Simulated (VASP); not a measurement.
# AcS2 at 3 levels of theory: results, times and hardware

The system is a crystal of composition AcS2. A run at the r²SCAN level (6 atoms, 8×8×4 k mesh) needed 23 min in VASP, with 1 MPI rank on an Intel Xeon.

Cell: 6 atoms, space group P4/nmm, edges of 4.227, 4.227 and 8.723 Å, angles of 90°, 25.97 Å³ per atom. Single points with forces and stress, run with VASP 6.6.1. Settings: an 8×8×4 k mesh; no spin polarisation. Each run used 1 MPI rank on an Intel Xeon.

| Method | Basis | Gap (eV) | Pressure (GPa) | Largest force (eV/Å) | Wall time | Notes |
| --- | --- | --- | --- | --- | --- | --- |
| PBE | PAW (Ac, S), 500 eV | none | −2.7 | 0.007 | 4.6 min |  |
| PBEsol | PAW (Ac, S), 500 eV | none | −5.7 | 0.022 | 3.2 min |  |
| r²SCAN | PAW (Ac, S), 800 eV | none | −2.7 | 0.016 | 23 min | also fields on a grid |

No ratio to PBE is drawn for r²SCAN, since the runs differ in settings. The time of r²SCAN includes a first step with PBE, which took 6.3 min.

Each step of the r²SCAN run was launched with `mpirun -np 1 vasp_std > vasp.out`.

Each time is the wall time of a single run on a shared host, where other jobs can slow it. The results hold for the settings shown, and need not be converged.
